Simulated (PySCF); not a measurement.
# The cost of calculations on C2H5BrSSi

C2H5BrSSi (SMILES C=C(Br)S[SiH3]) has 10 atoms, and is taken here as neutral and with spin multiplicity 1. A TDDFT calculation at the PBE0/def2-SVPD level (172 basis functions) finished in 25 s in PySCF, on 1 thread of an Arm Neoverse V1. Every run below took under a minute.

Neighbour distances include: C–Br 1.92 Å, Si–S 2.17 Å, C–S 1.76 Å, C–C 1.32 Å. TDDFT calculations with polarisability, computed with PySCF 2.14.0 (with in-house routines). Settings: def2-SVPD (172 functions); density fitting. Each run used 1 thread of an Arm Neoverse V1.

| Method | Lowest singlet excitation (eV) | HOMO–LUMO gap (eV) | Wall time | Notes |
| --- | --- | --- | --- | --- |
| B97-2 | 4.38 | 5.54 | 15 s | 3 singlets and 2 triplets; Tamm–Dancoff |
| PBE0 | 4.41 | 5.80 | 25 s | 6 singlets and 2 triplets; also fields on a grid |

No ratio is drawn from the two times, since the runs differ in settings.

Times are wall-clock times, each measured once on a host shared with other jobs, which makes it rough. Results belong to these settings; their convergence is not shown here.
